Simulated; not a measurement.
MgSi2H5 at 2 levels of theory: results, times and hardware

MgSi2H5 (SMILES [SiH2+][Mg][SiH3]) has 8 atoms, and is taken here with a charge of +1 and with spin multiplicity 3, which need not be its ground state. A run at the PBE0/def2-TZVPD level (166 basis functions) finished in 11 s, on 1 thread of an Intel Xeon at 2.5 GHz (Skylake/Cascade Lake). Every run below took under a minute.

Neighbour distances: Mg–Si 2.56 to 2.79 Å, Si–H 1.49 to 1.50 Å. Single point, run with an electronic-structure code. Settings: def2-TZVPD (166 functions); unrestricted. PBE0 took 11 s on 1 thread of an Intel Xeon at 2.5 GHz (Skylake/Cascade Lake). Result: energy −781.35815 hartree.

Another geometry was used too. Neighbour distances: Mg–Si 2.50 to 3.06 Å, Si–H 1.48 to 1.49 Å. Single point, run with an electronic-structure code. Settings: def2-SVP (79 functions); unrestricted; no search from other starts. r²SCAN-D4 took 9.3 s on 1 thread of an Intel Xeon at 2.5 GHz (Skylake/Cascade Lake). Result: energy −781.34105 hartree.

The PBE0/def2-TZVPD run was launched with:
    dft run input.yaml --threads 1 --pin off --max-ram 2610MiB --events-out events.jsonl --progress --plain --runs-dir runs

Each time is the wall time of a single run on a shared host, where other jobs can slow it. The times of the program are those of a development build of December 2026. Unless noted, its times include a search for a lower state from other starts. The results hold for the settings shown, and need not be converged.
